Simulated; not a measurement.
IrPdB: results and run times by method

The system is a crystal of composition IrPdB. A relaxation of cell and atoms at the r²SCAN level (12 atoms, 5×5×5 k mesh) finished in 1.8 min, on 4 threads of an Intel Xeon Platinum 8488C (Sapphire Rapids). Every run below took under five minutes.

Starting cell: 12 atoms, space group Fdd2, edges of 6.051, 5.495 and 6.700 Å, angles of 58.5°, 50.7° and 70.8°, 12.26 Å³ per atom. Relaxation of cell and atoms, computed with an electronic-structure code. Settings: plane waves to 500 eV with PAW (an earlier set); a 5×5×5 k mesh; no spin polarisation. r²SCAN took 1.8 min on 4 threads of an Intel Xeon Platinum 8488C (Sapphire Rapids). Result: relaxed volume 12.40 Å³/atom, no gap.

Another cell: 12 atoms, space group Fdd2, edges of 6.112, 5.538 and 6.757 Å, angles of 58.6°, 50.7° and 70.7°, 12.59 Å³ per atom. Single point with forces, stress, bands on a path, DOS, populations and fields on a grid, run with an electronic-structure code. Settings: plane waves to 420 eV with PAW; an 8×8×8 k mesh; no spin polarisation. PBE took 2.4 min on 4 threads of an AMD EPYC 7R43 (Zen 3). Result: no gap, pressure 0.0 GPa, largest force 0.007 eV/Å.

The r²SCAN run was launched with:
    dft run input.yaml --threads 4 --pin off --max-ram 10240MiB --backend cpu --events-out ev --progress --plain --runs-dir out

Each time is the wall time of a single run on a host shared with other jobs, which makes it rough. The program was a development build of December 2026, and later builds may differ in speed. The results hold for the settings shown, and need not be converged.
